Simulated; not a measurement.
# What PBEsol and HSE06 cost for Cd33Te32

The system is a supercell of composition Cd33Te32. A run at the HSE06 level (65 atoms, 1×1×1 shifted k mesh) took 75 s, on one NVIDIA GB200 GPU and 8 threads of an Arm Neoverse V2. Every run below took under five minutes.

Cell: 65 atoms, edges of 12.979 Å, angles of 90°, 33.63 Å³ per atom. Single point with forces, populations and analysis of states, run with an electronic-structure code. Settings: plane waves to 420 eV with PAW; a 1×1×1 shifted k mesh; no spin polarisation; symmetry off. HSE06 took 75 s on one NVIDIA GB200 GPU and 8 threads of an Arm Neoverse V2. Result: gap 1.17 eV, largest force 0.088 eV/Å.

Starting cell: 65 atoms, edges of 12.979 Å, angles of 90°, 33.63 Å³ per atom. Its atoms' positions may differ from those above. Relaxation of the atoms, computed with an electronic-structure code. Further output: populations. Settings: plane waves to 420 eV with PAW; a 1×1×1 shifted k mesh; no spin polarisation; symmetry off. PBEsol took 23 s on one NVIDIA H100 GPU and 11 threads of an AMD EPYC 7R13 (Zen 3). Result: gap 0.70 eV.

The HSE06 run was launched with `dft run in.yaml --threads 8 --pin off --max-ram 118750MiB --runs-dir r --events-out ev --progress --plain --backend cuda --devices 0, --max-vram 170GiB`.

Each time is the wall time of a single run on a host shared with other jobs, which makes it rough. Other jobs may have used the GPU too. The program was a development build of December 2026, and later builds may differ in speed. Gaps lie between the cell's highest filled and lowest empty level on the k mesh. Results belong to these settings; their convergence is not shown here.
